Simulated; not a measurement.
What PBEsol and r²SCAN cost for TaSb

The system is a crystal of composition TaSb. A relaxation of cell and atoms at the r²SCAN level (6 atoms, 6×6×6 k mesh) took 4.7 min, on 1 thread of an Arm Neoverse V2. Every run below took under five minutes.

Starting cell: 6 atoms, space group P6/mmm, edges of 6.198, 6.198 and 3.436 Å, angles of 90°, 90° and 120°, 19.05 Å³ per atom. Relaxation of cell and atoms, run with an electronic-structure code. Settings: plane waves to 500 eV with PAW; a 6×6×6 k mesh; no spin polarisation. r²SCAN took 4.7 min on 1 thread of an Arm Neoverse V2. Result: relaxed volume 23.28 Å³/atom, no gap.

Starting cell: 6 atoms, space group P6/mmm, edges of 6.157, 6.157 and 3.435 Å, angles of 90°, 90° and 120°, 18.80 Å³ per atom. Relaxation of cell and atoms, run with an electronic-structure code. Settings: plane waves to 420 eV with PAW; a 6×6×6 k mesh; no spin polarisation. PBEsol took 1.9 min on 1 thread of a virtual AMD Turin (Zen 5). Result: relaxed volume 22.91 Å³/atom, no gap.

The r²SCAN run was launched with:
    dft run input.yaml --threads 1 --pin off --max-ram 2560MiB --backend cpu --events-out ev --progress --plain --runs-dir out

Times are wall-clock times, each measured once on a host shared with other jobs, which makes it rough. The times of the program are those of a development build of December 2026. Results belong to these settings; their convergence is not shown here.
